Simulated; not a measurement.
# Al47SiN48H at 5 levels of theory: results, times and hardware

The system is a supercell of composition Al47SiN48H. A run at the HSE06 level (97 atoms, 1×1×1 shifted k mesh) finished in 23 s, on one NVIDIA GB300 GPU and 8 threads of an Arm Neoverse V2. Every run below took under a minute.

Cell: 97 atoms, edges of 9.341, 10.787 and 9.967 Å, angles of 90°, 10.35 Å³ per atom. Single points with forces, populations and analysis of states, computed with an electronic-structure code. Settings: a 1×1×1 shifted k mesh; no spin polarisation; symmetry off.
- LDA (plane waves to 420 eV with PAW): 9.4 s on one NVIDIA H100 GPU and 4 threads of an AMD EPYC 7R13 (Zen 3); gap 3.71 eV, largest force 0.063 eV/Å
- PBE (plane waves to 420 eV with PAW): 8.7 s on one NVIDIA H100 GPU and 4 threads of an AMD EPYC 7R13 (Zen 3); gap 3.78 eV, largest force 0.058 eV/Å
- r²SCAN (plane waves to 500 eV with PAW): 13 s on one NVIDIA H100 GPU and 4 threads of an AMD EPYC 7R13 (Zen 3); gap 4.36 eV, largest force 0.193 eV/Å
- HSE06 (plane waves to 420 eV with PAW): 23 s on one NVIDIA GB300 GPU and 8 threads of an Arm Neoverse V2; gap 5.06 eV, largest force 0.108 eV/Å
- PBE0 (plane waves to 420 eV with PAW): 35 s on one NVIDIA H100 GPU and 4 threads of an AMD EPYC 7R13 (Zen 3); gap 5.81 eV, largest force 0.110 eV/Å

No ratio to PBE is drawn for r²SCAN, HSE06 or PBE0, because of different hardware or settings or a GPU on a shared host. The gap is 1.28 eV wider with HSE06 than with PBE.

The HSE06 run was launched with `dft run in.yaml --threads 8 --pin off --max-ram 118750MiB --runs-dir r --events-out ev --progress --plain --backend cuda --devices 0,`.

Each time is the wall time of a single run on a host shared with other jobs, which makes it rough. Other jobs may have used the GPU too. The program was a development build of December 2026, and later builds may differ in speed. Gaps lie between the cell's highest filled and lowest empty level on the k mesh. Results belong to these settings; their convergence is not shown here.
